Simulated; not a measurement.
# What PBE and CCSD(T) cost for SiN2H5F

SiN2H5F has 9 atoms, and is taken here as neutral and with spin multiplicity 1. A run at the CCSD(T)/def2-TZVPP level (205 basis functions) took 40 s, on 4 threads of an Arm Neoverse V2. Every run below took under a minute.

Neighbour distances: Si–F 1.60 Å, Si–N 1.69 to 1.70 Å, Si–H 1.48 Å, N–H 1.01 Å. Single points, computed with an electronic-structure code. Each run used 4 threads of an Arm Neoverse V2.

| Method | Basis | Energy (hartree) | Correlation energy (hartree) | HOMO–LUMO gap (eV) | Wall time | Notes |
| --- | --- | --- | --- | --- | --- | --- |
| BLYP-D4 | def2-TZVPP (205 functions) | −502.05724 | – | – | 1.1 s |  |
| PBE-D4 | def2-TZVPP (205 functions) | −501.71571 | – | – | 1.1 s |  |
| B97M-V | def2-TZVPP (205 functions) | −501.96729 | – | – | 4.3 s |  |
| r²SCAN-D4 | def2-TZVPP (205 functions) | −501.97012 | – | – | 2.1 s |  |
| HF | STO-3G (29 functions) | −494.07881 | – | – | 0.10 s |  |
| B3LYP-D4 | def2-TZVPP (205 functions) | −502.13185 | – | – | 1.5 s |  |
| PBE0-D4 | def2-TZVPP (205 functions) | −501.75365 | – | 8.67 | 1.6 s |  |
| ωB97M-V | def2-TZVPP (205 functions) | −502.00821 | – | – | 4.1 s |  |
| B2PLYP | def2-TZVPP (205 functions) | −501.84045 | – | – | 2.4 s | 8 frozen orbitals |
| MP2 | def2-QZVPP (391 functions) | −501.32663 | −0.86701 | – | 8.5 s | 8 frozen orbitals |
| RPA@PBE | def2-TZVPP (205 functions) | −501.66024 | −1.26856 | – | 2.5 s | 8 frozen orbitals |
| CCSD(T) | def2-TZVPP (205 functions) | −501.29279 | −0.85359 | – | 40 s | 8 frozen orbitals |

With matching settings and hardware, B2PLYP/def2-TZVPP took about 2.2 times as long as PBE-D4/def2-TZVPP, RPA@PBE/def2-TZVPP about 2.3 times and CCSD(T)/def2-TZVPP about 36 times. No ratio to PBE-D4/def2-TZVPP is drawn for MP2/def2-QZVPP, since the runs differ in settings.

The CCSD(T)/def2-TZVPP run was launched with `dft run in.yaml --threads 4 --pin off --events-out ev --progress --plain --max-ram 9574MiB`.

Each time is the wall time of a single run on a host shared with other jobs, which makes it rough. The times of the program are those of a development build of December 2026. Unless noted, its times include a search for a lower state from other starts. The results hold for the settings shown, and need not be converged.
